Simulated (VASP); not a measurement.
# Timings for LiVGeO5: LDA and r²SCAN

The system is a crystal of composition LiVGeO5. A run at the r²SCAN level (16 atoms, 4×4×6 k mesh) finished in 43 min in VASP, with 1 MPI rank on an Intel Xeon (Emerald Rapids).

Cell: 16 atoms, space group Cmme, edges of 6.531, 6.531 and 4.645 Å, angles of 90°, 90° and 91.1°, 12.38 Å³ per atom. Single points with forces, stress and fields on a grid, run with VASP 6.6.1. Settings: a 4×4×6 k mesh; no spin polarisation.
- LDA (plane waves to 750 eV with PAW (Ge_d, Li_sv, O, V_sv)): 14 min with 1 MPI rank on an AMD EPYC (Zen 5); gap 1.51 eV, pressure −10.3 GPa, largest force 1.425 eV/Å
- r²SCAN (plane waves to 830 eV with PAW (Ge_d, Li_sv, O, V_sv)): 43 min with 1 MPI rank on an Intel Xeon (Emerald Rapids); gap 1.91 eV, pressure −7.0 GPa, largest force 1.188 eV/Å

No ratio is drawn from the two times, since the runs differ in hardware and settings. The forces show that the atoms are well away from equilibrium. The time of r²SCAN includes a first step with PBE, which took 14 min.

Each step of the r²SCAN run was launched with `mpirun -np 1 vasp_std > vasp.out`.

Each time is the wall time of a single run on a host shared with other jobs, which makes it rough. Gaps are read on the k mesh, which can miss the band edges. The results hold for the settings shown, and need not be converged.
